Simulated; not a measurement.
# The cost of calculations on CH6NSi

CH6NSi has 9 atoms, and is taken here with a charge of +1 and with spin multiplicity 1. A run at the CCSD(T)/def2-TZVPP level (188 basis functions) took 32 s, on 2 threads of an Arm Neoverse V2.

Neighbour distances include: Si–N 1.86 Å, C–N 1.27 Å, Si–H 1.47 Å, N–H 1.02 Å. Single points, run with an electronic-structure code. Settings: def2-TZVPP (188 functions). Each one ran with 2 threads of an Arm Neoverse V2.
- PBE-D4: 1.6 s; energy −385.46122 hartree
- r²SCAN-D4: 3.6 s; energy −385.65139 hartree
- B3LYP-D4: 2.5 s; energy −385.77463 hartree
- PBE0-D4: 2.4 s; energy −385.50072 hartree, HOMO–LUMO gap 7.28 eV
- ωB97M-V: 7.5 s; energy −385.66482 hartree
- CCSD(T) (7 frozen orbitals): 32 s; energy −385.09842 hartree, correlation energy −0.53692 hartree

On like hardware and at like settings, r²SCAN-D4 took about 2.2 times as long as PBE-D4, ωB97M-V about 4.7 times and CCSD(T) about 20 times.

The CCSD(T) run was launched with `dft run in.yaml --threads 2 --pin off --events-out ev --progress --plain --max-ram 4352MiB`.

Times are wall-clock times, each measured once on a host shared with other jobs, which makes it rough. The program was a development build of December 2026, and later builds may differ in speed. Unless noted, its times include a search for a lower state from other starts. Results belong to these settings; their convergence is not shown here.
